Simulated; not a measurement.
# The cost of calculations on Li7H6

Li7H6 has 13 atoms, and is taken here with a charge of +1 and with spin multiplicity 1. A run at the PBE0-D4/def2-TZVP level (134 basis functions) finished in 2.0 s, on 2 threads of an Arm Neoverse V2, building on an earlier run. Every run below took under ten seconds.

Neighbour distances: Li–Li 2.44 to 2.86 Å, Li–H 1.79 to 1.97 Å. Single points, run with an electronic-structure code. Settings: def2-TZVP (134 functions); no search from other starts; started from an earlier run. Each one ran with 2 threads of an Arm Neoverse V2.

| Method | Energy (hartree) | HOMO–LUMO gap (eV) | Wall time |
| --- | --- | --- | --- |
| PBE-D4 | −56.00201 | 4.40 | 1.8 s |
| r²SCAN-D4 | −56.14376 | 5.23 | 4.0 s |
| PBE0-D4 | −56.04431 | 6.18 | 2.0 s |

No ratio to PBE-D4 is drawn for r²SCAN-D4 or PBE0-D4, because of a start from an earlier run.

The PBE0-D4 run was launched with `dft run in.yaml --threads 2 --pin off --events-out ev --progress --plain --max-ram 4352MiB`.

Times are wall-clock times, each measured once on a host shared with other jobs, which makes it rough. The times of the program are those of a development build of December 2026. The results hold for the settings shown, and need not be converged.
